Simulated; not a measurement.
# How long does CCSD(T) take for C2H4FN?

C2H4FN (SMILES C=C(N)F) has 8 atoms, and is taken here as neutral and with spin multiplicity 1. A run at the CCSD(T)/def2-TZVP level (148 basis functions) finished in 21 s, on 2 threads of an Intel Xeon Platinum 8259CL (Cascade Lake). Every run below took under a minute.

Neighbour distances include: C–F 1.35 Å, C–N 1.38 Å, C–C 1.32 Å, N–H 1.01 Å. Single points, computed with an electronic-structure code. Each one ran with 2 threads of an Intel Xeon Platinum 8259CL (Cascade Lake).
- r²SCAN-D4 (def2-SVP, 76 functions; no search from other starts): 1.0 s; energy −232.89129 hartree, HOMO–LUMO gap 5.90 eV
- HF (STO-3G, 24 functions): 0.14 s; energy −228.85394 hartree

No ratio is drawn from the two times, since the runs differ in settings.

Another geometry was used too. Neighbour distances include: C–F 1.35 Å, C–N 1.38 Å, C–C 1.33 Å, N–H 1.01 Å. Single point, run with an electronic-structure code. Settings: def2-TZVP (148 functions). CCSD(T) (4 frozen orbitals) took 21 s on 2 threads of an Intel Xeon Platinum 8259CL (Cascade Lake). Result: energy −232.84772 hartree, correlation energy −0.82345 hartree.

The CCSD(T)/def2-TZVP run was launched with `dft run input.yaml --threads 2 --pin off --max-ram 4350MiB --events-out events.jsonl --progress --plain --runs-dir runs`.

Each time is the wall time of a single run on a host shared with other jobs, which makes it rough. The times of the program are those of a development build of December 2026. Unless noted, its times include a search for a lower state from other starts. Results belong to these settings; their convergence is not shown here.
